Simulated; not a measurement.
# How long does CCSD(T) take for CH3BN2?

CH3BN2 has 7 atoms, and is taken here with a charge of +1 and with spin multiplicity 2. A run at the CCSD(T)/def2-TZVPP level (166 basis functions) took 2.1 min, on 2 threads of an Intel Xeon Platinum 8259CL (Cascade Lake). Every run below took under five minutes.

Neighbour distances include: C–N 1.26 to 1.41 Å, B–N 1.38 Å, B–C 1.51 Å, N–H 1.01 to 1.02 Å. Single points, run with an electronic-structure code. Settings: unrestricted. Hardware for each run: 2 threads of an Intel Xeon Platinum 8259CL (Cascade Lake).

| Method | Basis | Energy (hartree) | Correlation energy (hartree) | Wall time | Notes |
| --- | --- | --- | --- | --- | --- |
| PBE-D4 | def2-TZVPP (166 functions) | −173.72759 | – | 7.5 s |  |
| r²SCAN-D4 | def2-TZVPP (166 functions) | −173.83811 | – | 13 s |  |
| HF | 6-31G* (62 functions) | −172.83100 | – | 3.4 s | also forces |
| B3LYP-D4 | def2-TZVPP (166 functions) | −173.94467 | – | 13 s |  |
| PBE0-D4 | def2-TZVPP (166 functions) | −173.72798 | – | 13 s |  |
| ωB97M-V | def2-TZVPP (166 functions) | −173.86711 | – | 32 s |  |
| B2PLYP | def2-TZVPP (166 functions) | −173.78758 | – | 19 s | 4 frozen orbitals |
| MP2 | def2-QZVPP (318 functions) | −173.54580 | −0.63633 | 97 s | 4 frozen orbitals |
| CCSD(T) | def2-TZVPP (166 functions) | −173.55905 | −0.65709 | 2.1 min | 4 frozen orbitals |

No ratio to PBE-D4/def2-TZVPP is drawn for the higher levels, because of different settings or searches for a lower state.

The CCSD(T)/def2-TZVPP run was launched with `dft run in.yaml --threads 2 --pin off --events-out ev --progress --plain --max-ram 4352MiB`.

Times are wall-clock times, each measured once on a host shared with other jobs, which makes it rough. The program was a development build of December 2026, and later builds may differ in speed. Unless noted, its times include a search for a lower state from other starts. Results belong to these settings; their convergence is not shown here.
